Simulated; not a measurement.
# What RPBE and CAM-B3LYP cost for BSiNH5F

BSiNH5F (SMILES N[SiH2]BF) has 9 atoms, and is taken here as neutral and with spin multiplicity 3, which need not be its ground state. A run at the CAM-B3LYP-D4/aug-cc-pVDZ level (141 basis functions) took 25 s, on 2 threads of an Arm Neoverse V1. Every run below took under a minute.

Neighbour distances include: Si–N 1.72 Å, B–Si 2.03 Å, B–F 1.32 Å, Si–H 1.49 to 1.50 Å. Single points with forces, computed with an electronic-structure code. Each run used 2 threads of an Arm Neoverse V1.

| Method | Basis | Energy (hartree) | Dipole (D) | Wall time | Notes |
| --- | --- | --- | --- | --- | --- |
| RPBE | def2-TZVP (160 functions) | −471.91645 | 3.53 | 10 s | unrestricted |
| CAM-B3LYP-D4 | aug-cc-pVDZ (141 functions) | −471.80610 | 3.16 | 25 s | restricted open-shell |

No cost ratio is given, since the runs differ in settings.

The CAM-B3LYP-D4/aug-cc-pVDZ run was launched with `dft run in.yaml --threads 2 --pin off --events-out ev --progress --plain --max-ram 4352MiB`.

Times are wall-clock times, each measured once on a shared host, where other jobs can slow it. The times of the program are those of a development build of December 2026. Unless noted, its times include a search for a lower state from other starts. The results hold for the settings shown, and need not be converged.
